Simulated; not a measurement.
# Zn8Al16O32: results and run times by method

The system is a supercell of composition Zn8Al16O32. A run at the HSE06 level (56 atoms, 1×1×1 shifted k mesh) finished in 81 s, on 8 threads of an Intel Xeon Platinum 8259CL (Cascade Lake). Every run below took under five minutes.

Cell: 56 atoms, edges of 8.091 Å, angles of 90°, 9.46 Å³ per atom. Single point with forces, populations and analysis of states, run with an electronic-structure code. Settings: plane waves to 420 eV with PAW; a 1×1×1 shifted k mesh; no spin polarisation; symmetry off. HSE06 took 81 s on 8 threads of an Intel Xeon Platinum 8259CL (Cascade Lake). Result: gap 6.41 eV, largest force 0.235 eV/Å.

Starting cell: 56 atoms, edges of 8.091 Å, angles of 90°, 9.46 Å³ per atom. Its atoms' positions may differ from those above. Relaxation of the atoms, run with an electronic-structure code. Further output: populations and fields on a grid. Settings: plane waves to 420 eV with PAW; a 1×1×1 shifted k mesh; no spin polarisation; symmetry off. PBEsol took 24 s on 8 threads of an Arm Neoverse V2. Result: gap 4.37 eV.

The HSE06 run was launched with `dft run in.yaml --threads 8 --pin off --max-ram 13300MiB --runs-dir r --events-out ev --progress --plain`.

Times are wall-clock times, each measured once on a host shared with other jobs, which makes it rough. The times of the program are those of a development build of December 2026. Gaps lie between the cell's highest filled and lowest empty level on the k mesh. The 1×1×1 mesh is coarse, and a denser one would cost more. Results belong to these settings; their convergence is not shown here.
